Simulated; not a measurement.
# C4H7FOS2 at 2 levels of theory: results, times and hardware

C4H7FOS2 (SMILES COC=C(F)SSC) has 15 atoms, and is taken here as neutral and with spin multiplicity 1. A run at the r²SCAN-D4/def2-SVP level (155 basis functions) needed 1.8 s, on 4 threads of an Arm Neoverse V2. Every run below took under ten seconds.

Neighbour distances include: S–S 2.04 Å, C–S 1.77 to 1.82 Å, C–F 1.36 Å, C–O 1.35 to 1.41 Å. Single points, run with an electronic-structure code. Hardware for each run: 4 threads of an Arm Neoverse V2.
- r²SCAN-D4 (def2-SVP, 155 functions; no search from other starts): 1.8 s; energy −1127.31415 hartree
- HF (STO-3G, 55 functions): 0.18 s; energy −1111.89418 hartree

No ratio is drawn from the two times, since the runs differ in settings.

The r²SCAN-D4/def2-SVP run was launched with `dft run input.yaml --threads 4 --pin off --max-ram 7830MiB --events-out events.jsonl --progress --plain --runs-dir runs`.

Times are wall-clock times, each measured once on a host shared with other jobs, which makes it rough. The program was a development build of December 2026, and later builds may differ in speed. Unless noted, its times include a search for a lower state from other starts. The results hold for the settings shown, and need not be converged.
